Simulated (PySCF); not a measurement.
# C6H13FGe: results and run times by method

C6H13FGe (SMILES F[CH2][GeH]1[CH2]CCC[CH2]1) has 21 atoms, and is taken here as neutral and with spin multiplicity 1. An NMR calculation at the PBE0/pcSseg-1 level (225 basis functions) finished in 50 s in PySCF, on 1 thread of an Arm Neoverse V2. Every run below took under five minutes.

Neighbour distances include: Ge–C 1.96 to 1.98 Å, C–F 1.38 Å, C–C 1.53 Å, Ge–H 1.54 Å. NMR calculations, computed with PySCF 2.14.0 (with in-house routines). Settings: pcSseg-1 (225 functions); density fitting. Each run used 1 thread of an Arm Neoverse V2.

| Method | Mean C shielding (ppm) | Mean H shielding (ppm) | HOMO–LUMO gap (eV) | Wall time | Notes |
| --- | --- | --- | --- | --- | --- |
| KT2 | 150.5 | 28.95 | 6.54 | 59 s |  |
| PBE0 | 154.1 | 29.16 | 8.73 | 50 s | continuum solvent, chloroform |

No cost ratio is given, since the runs differ in settings.

Each time is the wall time of a single run on a host shared with other jobs, which makes it rough. The results hold for the settings shown, and need not be converged.
